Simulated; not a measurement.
# The cost of calculations on C2HGeSn

C2HGeSn (SMILES [C]1=[Ge]2[Sn][CH]12) has 5 atoms, and is taken here as neutral and with spin multiplicity 2. A run at the r²SCAN-D4/def2-SVP level (91 basis functions) needed 5.7 s, on 2 threads of an Arm Neoverse V2. Every run below took under ten seconds.

Neighbour distances include: Sn–Ge 2.61 Å, Sn–C 2.62 Å, Ge–C 2.06 to 2.19 Å, C–C 1.28 Å. Single points, run with an electronic-structure code. Settings: unrestricted. Each run used 2 threads of an Arm Neoverse V2.

| Method | Basis | Energy (hartree) | Wall time | Notes |
| --- | --- | --- | --- | --- |
| r²SCAN-D4 | def2-SVP (91 functions) | −2367.69185 | 5.7 s | no search from other starts; core potential |
| HF | STO-3G (56 functions) | −8090.20988 | 8.1 s |  |

No cost ratio is given, since the runs differ in settings.

The r²SCAN-D4/def2-SVP run was launched with `dft run input.yaml --threads 2 --pin off --max-ram 4350MiB --events-out events.jsonl --progress --plain --runs-dir runs`.

Times are wall-clock times, each measured once on a host shared with other jobs, which makes it rough. The times of the program are those of a development build of December 2026. Unless noted, its times include a search for a lower state from other starts. Results belong to these settings; their convergence is not shown here.
